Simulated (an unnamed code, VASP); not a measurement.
# The cost of calculations on SnSeS

The system is a crystal of composition SnSeS. A relaxation of cell and atoms at the r²SCAN+rVV10 level (6 atoms, 8×8×8 k mesh) needed 6.4 min in the unnamed code, on 2 threads of an Intel Xeon at 2.5 GHz (Skylake/Cascade Lake).

Starting cell: 6 atoms, space group R-3m, edges of 12.771 Å, angles of 16.8°, 25.36 Å³ per atom. Relaxation of cell and atoms, run with the unnamed code. Settings: plane waves to 500 eV with PAW; an 8×8×8 k mesh; no spin polarisation. r²SCAN+rVV10 took 6.4 min on 2 threads of an Intel Xeon at 2.5 GHz (Skylake/Cascade Lake). Result: relaxed volume 25.03 Å³/atom, gap 0.87 eV.

The cell is the same as at the start above. Single point with forces, stress and fields on a grid, run with VASP 6.6.1. Settings: plane waves to 500 eV with PAW (S, Se, Sn_d); a 6×6×6 k mesh; no spin polarisation; PBEsol. Result: gap 0.53 eV, pressure 0.0 GPa, largest force 0.020 eV/Å.

The r²SCAN+rVV10 run was launched with `dft run input.yaml --threads 2 --pin off --max-ram 2211MiB --backend cpu --events-out ev --progress --plain --runs-dir out`.

Times are wall-clock times, each measured once on a shared host, where other jobs can slow it. The times of the unnamed code are those of a development build of December 2026. Gaps are read on the k mesh, which can miss the band edges. Results belong to these settings; their convergence is not shown here.
